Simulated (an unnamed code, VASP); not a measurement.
# What PBE and HSE06 cost for B2SbN

The system is a crystal of composition B2SbN. A run at the HSE06 level (8 atoms, 4×2×4 k mesh) finished in 61 s in the unnamed code, on 4 threads of an Arm Neoverse V1.

Cell: 8 atoms, space group Pmn2_1, edges of 3.308, 6.473 and 4.348 Å, angles of 90°, 11.64 Å³ per atom. Single points with forces, stress and bands on a path, computed with the unnamed code. Settings: no spin polarisation. Each one ran with 4 threads of an Arm Neoverse V1.
- PBE (plane waves to 420 eV with PAW; 8×4×6 mesh): 10 s; no gap, pressure 1.6 GPa, largest force 0.222 eV/Å
- r²SCAN (plane waves to 500 eV with PAW; 8×4×6 mesh; also fields on a grid): 15 s; no gap, pressure 0.0 GPa, largest force 0.003 eV/Å
- HSE06 (plane waves to 420 eV with PAW; 4×2×4 mesh; also fields on a grid): 61 s; gap 0.42 eV, pressure −2.8 GPa, largest force 0.142 eV/Å

No ratio to PBE is drawn for r²SCAN or HSE06, since the runs differ in settings.

Starting cell: 8 atoms, space group Pmn2_1, edges of 3.256, 6.534 and 4.342 Å, angles of 90°, 11.55 Å³ per atom. Relaxation of cell and atoms, computed with VASP 6.6.1. Settings: plane waves to 660 eV with PAW (B, N, Sb); an 8×4×6 k mesh; no spin polarisation; r²SCAN. Result: relaxed volume 11.64 Å³/atom, no gap.

r²SCAN includes a first relaxation with PBE.

The HSE06 run was launched with `dft run input.yaml --threads 4 --pin off --max-ram 6451MiB --backend cpu --events-out ev --progress --plain --runs-dir out`.

Times are wall-clock times, each measured once on a host shared with other jobs, which makes it rough. The times of the unnamed code are those of a development build of December 2026. Gaps are read on the k mesh, which can miss the band edges. Results belong to these settings; their convergence is not shown here.
